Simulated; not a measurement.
How long does r²SCAN take for GaBGeH3Cl?

GaBGeH3Cl has 7 atoms, and is taken here as neutral and with spin multiplicity 1. A run at the r²SCAN-D4/def2-SVP level (111 basis functions) needed 2.5 s, on 2 threads of an Intel Xeon Platinum 8259CL (Cascade Lake).

Neighbour distances include: Ga–Ge 2.52 Å, Ga–Cl 2.53 Å, B–Ge 2.12 Å, B–Cl 1.73 Å. Single points, computed with an electronic-structure code. Each run used 2 threads of an Intel Xeon Platinum 8259CL (Cascade Lake).

Method     Basis                     Energy (hartree)  HOMO–LUMO gap (eV)  Wall time  Notes
r²SCAN-D4  def2-SVP (111 functions)  −4487.95568       2.53                2.5 s      no search from other starts
HF         STO-3G (53 functions)     −4433.23789       –                   1.8 s

No cost ratio is given, since the runs differ in settings.

The r²SCAN-D4/def2-SVP run was launched with:
    dft run input.yaml --threads 2 --pin off --max-ram 4350MiB --events-out events.jsonl --progress --plain --runs-dir runs

Each time is the wall time of a single run on a shared host, where other jobs can slow it. The program was a development build of December 2026, and later builds may differ in speed. Unless noted, its times include a search for a lower state from other starts. The results hold for the settings shown, and need not be converged.
